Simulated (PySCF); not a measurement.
C7H11N: results and run times by method

C7H11N (SMILES [H]N=CC(=C)C=CCC) has 19 atoms, and is taken here as neutral and with spin multiplicity 1. An NMR calculation at the PBE0/pcSseg-1 level (191 basis functions) needed 21 s in PySCF, on 1 thread of an Intel Xeon 6975P-C (Granite Rapids). Every run below took under a minute.

Neighbour distances: C–N 1.26 Å, C–C 1.33 to 1.53 Å, N–H 1.02 Å, C–H 1.08 to 1.10 Å. NMR calculations, run with PySCF 2.14.0 (with in-house routines). Settings: density fitting. Each one ran with 1 thread of an Intel Xeon 6975P-C (Granite Rapids).

Method     Basis                     Mean C shielding (ppm)  Mean H shielding (ppm)  HOMO–LUMO gap (eV)  Wall time  Notes
KT3        6-31G* (134 functions)    98.9                    28.08                   3.41                23 s       also field gradients and a triplet excitation
CAM-B3LYP  pcSseg-1 (191 functions)  72.3                    27.03                   7.60                37 s
PBE0       pcSseg-1 (191 functions)  76.2                    26.93                   5.24                21 s       also field gradients

No ratio to KT3/6-31G* is drawn for CAM-B3LYP/pcSseg-1 or PBE0/pcSseg-1, since the runs differ in settings.

Each time is the wall time of a single run on a shared host, where other jobs can slow it. The results hold for the settings shown, and need not be converged.
